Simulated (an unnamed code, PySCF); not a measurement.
# C6H4: results and run times by method

C6H4 (SMILES [CH]=[C+]C=CC#C) has 10 atoms, and is taken here with a charge of +1 and with spin multiplicity 2. A run at the ωB97X-D3(BJ)/def2-TZVP level (210 basis functions) took 21 s in PySCF, on 1 thread of an Arm Neoverse V1.

Neighbour distances: C–C 1.23 to 1.40 Å, C–H 1.08 to 1.10 Å. Single point, computed with PySCF 2.14.0 (with in-house routines). Settings: def2-TZVP (210 functions); unrestricted; density fitting. ωB97X-D3(BJ) took 21 s on 1 thread of an Arm Neoverse V1. Result: energy −230.73943 hartree.

Another geometry was used too. Neighbour distances: C–C 1.20 to 1.41 Å, C–H 1.06 to 1.09 Å. Single point with forces, run with the unnamed code. Settings: pcseg-2 (236 functions); restricted open-shell; no search from other starts; SVWN5. Result: energy −228.49676 hartree.

Times are wall-clock times, each measured once on a host shared with other jobs, which makes it rough. The results hold for the settings shown, and need not be converged.
